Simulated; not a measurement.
# What PBE and PBE0 cost for C8H18F2N4Zr

C8H18F2N4Zr has 33 atoms, and is taken here as neutral and with spin multiplicity 3, which need not be its ground state. A run at the PBE0-D4/def2-TZVP level (582 basis functions) finished in 5.5 s, on one NVIDIA H100 GPU and 2 threads of an AMD EPYC 7R13 (Zen 3).

Neighbour distances include: Zr–F 1.94 to 1.95 Å, Zr–N 2.22 to 2.29 Å, Zr–C 2.71 Å, C–N 1.33 to 1.44 Å. Single points, run with an electronic-structure code. Settings: def2-TZVP (582 functions); unrestricted; no search from other starts; density fitting; core potential. Each one ran with one NVIDIA H100 GPU and 2 threads of an AMD EPYC 7R13 (Zen 3).

| Method | Energy (hartree) | Wall time | Notes |
| --- | --- | --- | --- |
| PBE-D4 | −781.06696 | 6.5 s | started from an earlier run |
| r²SCAN-D4 | −781.53690 | 11 s | started from an earlier run |
| PBE0-D4 | −781.06991 | 5.5 s |  |

No ratio to PBE-D4 is drawn for r²SCAN-D4 or PBE0-D4, because of different settings or a start from an earlier run.

The PBE0-D4 run was launched with `dft run in.yaml --threads 2 --pin off --events-out ev --progress --plain --max-ram 22528MiB --backend cuda --devices 0, --max-vram 18GiB`.

Each time is the wall time of a single run on a shared host, where other jobs can slow it. Other jobs may have used the GPU too. The program was a development build of December 2026, and later builds may differ in speed. The results hold for the settings shown, and need not be converged.
